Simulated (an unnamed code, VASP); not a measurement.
# How long does r²SCAN take for Au3InN2?

The system is a crystal of composition Au3InN2. A relaxation of cell and atoms at the r²SCAN+rVV10 level (6 atoms, 6×6×8 k mesh) finished in 6.0 min in the unnamed code, on 2 threads of an Arm Neoverse V1.

Starting cell: 6 atoms, space group P-3m1, edges of 5.947, 5.947 and 3.359 Å, angles of 90°, 90° and 120°, 17.15 Å³ per atom. Relaxation of cell and atoms, run with the unnamed code. Settings: plane waves to 500 eV with PAW; a 6×6×8 k mesh; no spin polarisation. r²SCAN+rVV10 took 6.0 min on 2 threads of an Arm Neoverse V1. Result: relaxed volume 18.92 Å³/atom, no gap.

Another cell: 6 atoms, space group Cmm2, edges of 6.747, 6.748 and 3.115 Å, angles of 117.5°, 62.5° and 121.4°, 17.12 Å³ per atom. Single point with forces and stress, run with VASP 6.6.1. Settings: plane waves to 600 eV with PAW (Au, In_d, N); a 6×6×6 k mesh; no spin polarisation; PBEsol. Result: no gap, pressure −0.1 GPa.

The r²SCAN+rVV10 run was launched with `dft run input.yaml --threads 2 --pin off --max-ram 2211MiB --backend cpu --events-out ev --progress --plain --runs-dir out`.

Times are wall-clock times, each measured once on a host shared with other jobs, which makes it rough. The times of the unnamed code are those of a development build of December 2026. Results belong to these settings; their convergence is not shown here.
